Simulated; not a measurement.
# How long does HSE06 take for Sr5As3H?

The system is a crystal of composition Sr5As3H. A run at the HSE06 level (18 atoms, 3×3×2 k mesh) needed 55 s, on one NVIDIA H100 GPU and 4 threads of an AMD EPYC 7R13 (Zen 3).

Cell: 18 atoms, space group P6_3/mcm, edges of 8.960, 8.960 and 7.124 Å, angles of 90°, 90° and 120°, 27.52 Å³ per atom. Single points with forces, stress and bands on a path, run with an electronic-structure code. Settings: no spin polarisation. Each run used one NVIDIA H100 GPU and 4 threads of an AMD EPYC 7R13 (Zen 3).

| Method | Basis | k mesh | Gap (eV) | Pressure (GPa) | Largest force (eV/Å) | Wall time | Notes |
| --- | --- | --- | --- | --- | --- | --- | --- |
| PBE | PAW, 420 eV | 6×6×4 | 0.71 | 0.5 | 0.035 | 5.2 s | also fields on a grid |
| r²SCAN | PAW, 500 eV | 6×6×4 | 1.11 | 0.0 | 0.002 | 5.4 s |  |
| HSE06 | PAW, 420 eV | 3×3×2 | 1.30 | 0.0 | 0.046 | 55 s |  |
| PBE0 | PAW, 420 eV | 3×3×2 | 1.93 | 0.0 | 0.050 | 56 s | also fields on a grid |

No ratio to PBE is drawn for r²SCAN, HSE06 or PBE0, since the runs differ in settings.

Starting cell: 18 atoms, space group P6_3/mcm, edges of 8.991, 8.991 and 7.150 Å, angles of 90°, 90° and 120°, 27.81 Å³ per atom. Relaxation of cell and atoms, run with an electronic-structure code. Settings: plane waves to 500 eV with PAW; a 6×6×4 k mesh; no spin polarisation. r²SCAN took 10 s on one NVIDIA H100 GPU and 4 threads of an AMD EPYC 7R13 (Zen 3). Result: relaxed volume 27.52 Å³/atom, gap 1.11 eV.

Each time is the wall time of a single run on a host shared with other jobs, which makes it rough. Other jobs may have used the GPU too. The program was a development build of December 2026, and later builds may differ in speed. Gaps are read on the k mesh, which can miss the band edges. Results belong to these settings; their convergence is not shown here.
